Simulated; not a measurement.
# Timings for C3H5F3O2: r²SCAN, CCSD(T) and more

C3H5F3O2 (SMILES OCC(O)C(F)(F)F) has 13 atoms, and is taken here as neutral and with spin multiplicity 1. A run at the CCSD(T)/def2-SVP level (137 basis functions) took 33 s, on 4 threads of an Arm Neoverse V2. Every run below took under a minute.

Neighbour distances include: C–F 1.34 to 1.37 Å, C–O 1.40 to 1.42 Å, C–C 1.53 Å, O–H 0.98 Å. Single points, computed with an electronic-structure code. Each one ran with 4 threads of an Arm Neoverse V2.

| Method | Basis | Energy (hartree) | Correlation energy (hartree) | Wall time | Notes |
| --- | --- | --- | --- | --- | --- |
| MP2 | def2-TZVPP (318 functions) | −566.52057 | −1.72211 | 6.9 s | 8 frozen orbitals |
| CCSD(T) | def2-SVP (137 functions) | −565.51416 | −1.40562 | 33 s | 8 frozen orbitals |

No ratio is drawn from the two times, since the runs differ in settings.

Another geometry was used too. Neighbour distances include: C–F 1.33 to 1.35 Å, C–O 1.39 to 1.40 Å, C–C 1.54 Å, O–H 0.96 to 0.97 Å. Single point, run with an electronic-structure code. Settings: def2-SVP (137 functions); no search from other starts. r²SCAN-D4 took 1.6 s on 4 threads of an Arm Neoverse V2. Result: energy −566.60887 hartree.

The CCSD(T)/def2-SVP run was launched with `dft run input.yaml --threads 4 --pin off --max-ram 7830MiB --events-out events.jsonl --progress --plain --runs-dir runs`.

Each time is the wall time of a single run on a host shared with other jobs, which makes it rough. The times of the program are those of a development build of December 2026. Unless noted, its times include a search for a lower state from other starts. The results hold for the settings shown, and need not be converged.
